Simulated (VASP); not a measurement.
Cs2Pb2HBr6 at 2 levels of theory: results, times and hardware

The system is a supercell of composition Cs2Pb2HBr6. A run at the r²SCAN level (11 atoms, 3×3×3 k mesh) needed 11 min in VASP, with 1 MPI rank on an AMD EPYC (Zen 5).

Cell: 11 atoms, edges of 11.763, 5.882 and 5.882 Å, angles of 90°, 36.99 Å³ per atom. Single point with forces, stress and fields on a grid, computed with VASP 6.6.1. Settings: plane waves to 520 eV with PAW (Br, Cs_sv, H, Pb_d); a 2×2×1 k mesh; no spin polarisation. PBEsol took 2.5 min with 1 MPI rank on a virtual AMD Turin. Result: no gap, pressure −0.4 GPa, largest force 1.895 eV/Å.

The forces show that the atoms are well away from equilibrium. A busy host probably lengthened the run of PBEsol.

Another structure of this composition: 11 atoms, edges of 7.713, 5.696 and 8.012 Å, angles of 90.8°, 92.2° and 86.6°, 31.92 Å³ per atom. Single point with forces and stress, computed with VASP 6.6.1. Settings: plane waves to 440 eV with PAW (Br, Cs_sv, H, Pb_d); a 3×3×3 k mesh; no spin polarisation. r²SCAN took 11 min with 1 MPI rank on an AMD EPYC (Zen 5). Result: no gap, pressure 7.2 GPa, largest force 2.500 eV/Å.

The forces show that the atoms are well away from equilibrium. The time of r²SCAN includes a first step with PBE, which took 2.7 min.

Each step of the r²SCAN run was launched with:
    mpirun -np 1 vasp_std > vasp.out

Times are wall-clock times, each measured once on a host shared with other jobs, which makes it rough. The 2×2×1 mesh is coarse, and a denser one would cost more. The results hold for the settings shown, and need not be converged.
